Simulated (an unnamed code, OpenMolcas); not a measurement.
C2H5InO: results and run times by method

C2H5InO has 9 atoms, and is taken here with a charge of +1 and with spin multiplicity 2. A run at the CCSD(T)/def2-SVP level (93 basis functions) needed 2.7 min in the unnamed code, on 1 thread of an Arm Neoverse V2.

Neighbour distances include: In–C 2.21 Å, C–O 1.21 Å, C–C 1.50 Å, In–H 1.72 to 1.73 Å. Single points, computed with the unnamed code. Settings: def2-SVP (93 functions); unrestricted; core potential. Hardware for each run: 1 thread of an Arm Neoverse V2.

Method   Energy (hartree)  Correlation energy (hartree)  Wall time  Notes
PBE      −343.92418        –                             14 s
revPBE   −344.12045        –                             12 s
r²SCAN   −344.08806        –                             32 s
HF       −342.27112        –                             8.1 s
B3LYP    −344.17321        –                             17 s
PBE0     −343.92547        –                             17 s
ωB97M-V  −343.97601        –                             2.5 min
B2PLYP   −343.66881        –                             24 s       7 frozen orbitals
MP2      −342.77660        −0.50547                      7.5 s      7 frozen orbitals
RPA@PBE  −343.09768        −0.88989                      29 s       7 frozen orbitals
CCSD(T)  −342.85085        −0.57973                      2.7 min    7 frozen orbitals

No ratio to PBE is drawn for the higher levels, because of different settings or searches for a lower state. MP2 gives 87 % of the correlation energy of CCSD(T).

The geometry is the same as above. Single points, computed with OpenMolcas 26.06. Settings: def2-SVP (93 functions); unrestricted; core potential. Each run used 1 thread of an Intel Xeon Platinum 8259CL (Cascade Lake).

Method  Energy (hartree)
PBE     −343.92418
r²SCAN  −344.08797
HF      −342.27112
PBE0    −343.92547

The CCSD(T) run was launched with:
    dft run job.yaml --threads 1 --pin off --max-ram 3480MiB --events-out events.jsonl --progress --plain --runs-dir runs

Each time is the wall time of a single run on a shared host, where other jobs can slow it. The unnamed code was a development build of December 2026, and later builds may differ in speed. Unless noted, its times include a search for a lower state from other starts. The results hold for the settings shown, and need not be converged.
